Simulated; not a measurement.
# SnSi2NH9 at 11 levels of theory: results, times and hardware

SnSi2NH9 (SMILES N[SiH]([SiH3])[SnH3]) has 13 atoms, and is taken here as neutral and with spin multiplicity 1. A run at the CCSD(T)/def2-TZVPP level (291 basis functions) needed 2.7 min, on 4 threads of an Intel Xeon 6975P-C (Granite Rapids). Every run below took under five minutes.

Neighbour distances include: Sn–Si 2.57 Å, Si–Si 2.35 Å, Si–N 1.73 Å, Sn–H 1.71 Å. Single points, computed with an electronic-structure code. Settings: core potential. Each one ran with 4 threads of an Intel Xeon 6975P-C (Granite Rapids).

| Method | Basis | Energy (hartree) | Correlation energy (hartree) | HOMO–LUMO gap (eV) | Dipole (D) | Wall time | Notes |
| --- | --- | --- | --- | --- | --- | --- | --- |
| LDA | def2-TZVPP (291 functions) | −850.31415 | – | 4.33 | – | 1.0 s |  |
| revPBE-D4 | def2-TZVPP (291 functions) | −853.43069 | – | 4.43 | – | 1.5 s |  |
| B97M-V | def2-TZVPP (291 functions) | −853.34737 | – | 4.82 | – | 5.5 s |  |
| r²SCAN-D4 | def2-TZVPP (291 functions) | −853.49284 | – | 4.90 | 1.67 | 2.9 s | also forces |
| HSE06-D4 | def2-TZVPP (291 functions) | −853.17931 | – | 5.55 | – | 2.8 s |  |
| PBE0-D4 | def2-TZVPP (291 functions) | −853.19877 | – | 6.31 | – | 2.5 s |  |
| r²SCAN0-D4 | def2-TZVPP (291 functions) | −853.45258 | – | 6.62 | – | 3.5 s |  |
| PBE-QIDH | def2-TZVPP (291 functions) | −852.81502 | – | – | – | 4.8 s | 15 frozen orbitals |
| MP2 | def2-QZVPP (549 functions) | −852.03390 | −1.05553 | – | – | 18 s | 15 frozen orbitals |
| RPA@PBE | def2-TZVPP (291 functions) | −852.25510 | −1.36618 | – | – | 4.3 s | 15 frozen orbitals |
| CCSD(T) | def2-TZVPP (291 functions) | −851.84886 | −0.89316 | – | – | 2.7 min | 15 frozen orbitals |

With matching settings and hardware, PBE-QIDH/def2-TZVPP took about 4.8 times as long as LDA/def2-TZVPP, RPA@PBE/def2-TZVPP about 4.3 times and CCSD(T)/def2-TZVPP about 160 times. No ratio to LDA/def2-TZVPP is drawn for r²SCAN-D4/def2-TZVPP or MP2/def2-QZVPP, since the runs differ in settings.

Times are wall-clock times, each measured once on a shared host, where other jobs can slow it. The program was a development build of December 2026, and later builds may differ in speed. Unless noted, its times include a search for a lower state from other starts. Results belong to these settings; their convergence is not shown here.
